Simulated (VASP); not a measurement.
# What PBE and r²SCAN cost for ReSbN

The system is a crystal of composition ReSbN. A run at the r²SCAN level (6 atoms, 10×10×4 k mesh) needed 11 min in VASP, with 1 MPI rank on an AMD EPYC (Zen 5).

Cell: 6 atoms, space group P4/nmm, edges of 3.432, 3.432 and 8.593 Å, angles of 90°, 16.87 Å³ per atom. Single points with forces and stress, run with VASP 6.6.1. Settings: no spin polarisation.
- PBE (plane waves to 520 eV with PAW (N, Re, Sb); 13×13×5 mesh; also fields on a grid): 5.4 min with 1 MPI rank on an Intel Xeon Platinum 8259CL (Cascade Lake); no gap, pressure 0.0 GPa, largest force 0.065 eV/Å
- PBEsol (plane waves to 600 eV with PAW (N, Re, Sb); 8×8×3 mesh; also fields on a grid): 97 s with 1 MPI rank on an Intel Xeon; no gap, pressure −5.5 GPa, largest force 0.316 eV/Å
- r²SCAN (plane waves to 660 eV with PAW (N, Re, Sb); 10×10×4 mesh): 11 min with 1 MPI rank on an AMD EPYC (Zen 5); no gap, pressure −2.4 GPa, largest force 0.314 eV/Å

No ratio to PBE is drawn for r²SCAN, since the runs differ in hardware and settings. The time of r²SCAN includes a first step with PBE, which took 3.0 min.

Each step of the r²SCAN run was launched with `mpirun -np 1 vasp_std > vasp.out`.

Each time is the wall time of a single run on a host shared with other jobs, which makes it rough. Results belong to these settings; their convergence is not shown here.
